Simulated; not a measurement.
# C2HBGe at 2 levels of theory: results, times and hardware

C2HBGe (SMILES [Ge]=[C]1B=C1) has 5 atoms, and is taken here as neutral and with spin multiplicity 3, which need not be its ground state. A run at the r²SCAN-D4/def2-SVP level (79 basis functions) finished in 11 s, on 1 thread of an AMD EPYC (Zen 3). Every run below took under a minute.

Neighbour distances: Ge–C 1.85 Å, C–C 1.43 Å, B–C 1.43 to 1.54 Å, C–H 1.07 Å. Single points, run with an electronic-structure code. Settings: unrestricted. Each run used 1 thread of an AMD EPYC (Zen 3).

| Method | Basis | Energy (hartree) | Wall time | Notes |
| --- | --- | --- | --- | --- |
| r²SCAN-D4 | def2-SVP (79 functions) | −2178.08615 | 11 s | no search from other starts |
| HF | STO-3G (34 functions) | −2151.30894 | 4.8 s |  |

No ratio is drawn from the two times, since the runs differ in settings. A busy host probably lengthened the run of HF/STO-3G.

The r²SCAN-D4/def2-SVP run was launched with `dft run input.yaml --threads 1 --pin off --max-ram 2610MiB --events-out events.jsonl --progress --plain --runs-dir runs`.

Each time is the wall time of a single run on a host shared with other jobs, which makes it rough. The times of the program are those of a development build of December 2026. Unless noted, its times include a search for a lower state from other starts. Results belong to these settings; their convergence is not shown here.
